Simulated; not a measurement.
# C6H16Cl2N2Ti: results and run times by method

C6H16Cl2N2Ti has 27 atoms, and is taken here with a charge of +1 and with spin multiplicity 2. A run at the ωB97/def2-SVPD level (376 basis functions) took 14 s, on one NVIDIA H100 GPU and 11 threads of an AMD EPYC 7R13 (Zen 3). Every run below took under a minute.

Neighbour distances include: Ti–Cl 2.14 to 2.25 Å, Ti–N 1.97 to 2.09 Å, Ti–C 2.87 Å, C–N 1.23 to 1.55 Å. No bond of normal length joins C6H15Cl2N2Ti and H, which come within 1.47 Å. The geometry need not be a minimum. Single point with forces, computed with an electronic-structure code. Settings: def2-SVPD (376 functions); unrestricted. ωB97 took 14 s on one NVIDIA H100 GPU and 11 threads of an AMD EPYC 7R13 (Zen 3). Result: energy −2116.04769 hartree.

Another geometry was used too. Neighbour distances include: Ti–Cl 2.21 to 2.43 Å, Ti–N 1.74 to 1.89 Å, C–N 1.37 to 1.52 Å, C–C 1.42 to 1.75 Å. No bond of normal length joins C6H15Cl2N2Ti and H, which come within 1.45 Å. The geometry need not be a minimum. Single point with forces, computed with an electronic-structure code. Settings: def2-TZVP (463 functions); unrestricted. PBE-D3(BJ) took 11 s on one NVIDIA H100 GPU and 11 threads of an AMD EPYC 7R13 (Zen 3). Result: energy −2116.38108 hartree.

The ωB97/def2-SVPD run was launched with `dft run in.yaml --threads 11 --pin off --events-out ev --progress --plain --max-ram 174080MiB --backend cuda --devices 0, --max-vram 75GiB`.

Times are wall-clock times, each measured once on a host shared with other jobs, which makes it rough. The times of the program are those of a development build of December 2026. Unless noted, its times include a search for a lower state from other starts. The results hold for the settings shown, and need not be converged.
